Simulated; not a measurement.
How long does r²SCAN take for CH3OSSi?

CH3OSSi (SMILES C[S+]=[Si]=O) has 7 atoms, and is taken here with a charge of +1 and with spin multiplicity 1. A run at the r²SCAN-D4/def2-SVP level (79 basis functions) needed 1.3 s, on 1 thread of an Intel Xeon Platinum 8488C (Sapphire Rapids). Every run below took under ten seconds.

Neighbour distances: Si–S 2.05 Å, C–S 1.86 Å, Si–O 1.49 Å, C–H 1.08 to 1.09 Å. Single points, run with an electronic-structure code. Hardware for each run: 1 thread of an Intel Xeon Platinum 8488C (Sapphire Rapids).

Method     Basis                    Energy (hartree)  Wall time  Notes
r²SCAN-D4  def2-SVP (79 functions)  −802.08228        1.3 s      no search from other starts
HF         STO-3G (31 functions)    −791.52761        0.16 s

No ratio is drawn from the two times, since the runs differ in settings.

The r²SCAN-D4/def2-SVP run was launched with:
    dft run input.yaml --threads 1 --pin off --max-ram 2610MiB --events-out events.jsonl --progress --plain --runs-dir runs

Times are wall-clock times, each measured once on a host shared with other jobs, which makes it rough. The times of the program are those of a development build of December 2026. Unless noted, its times include a search for a lower state from other starts. Results belong to these settings; their convergence is not shown here.
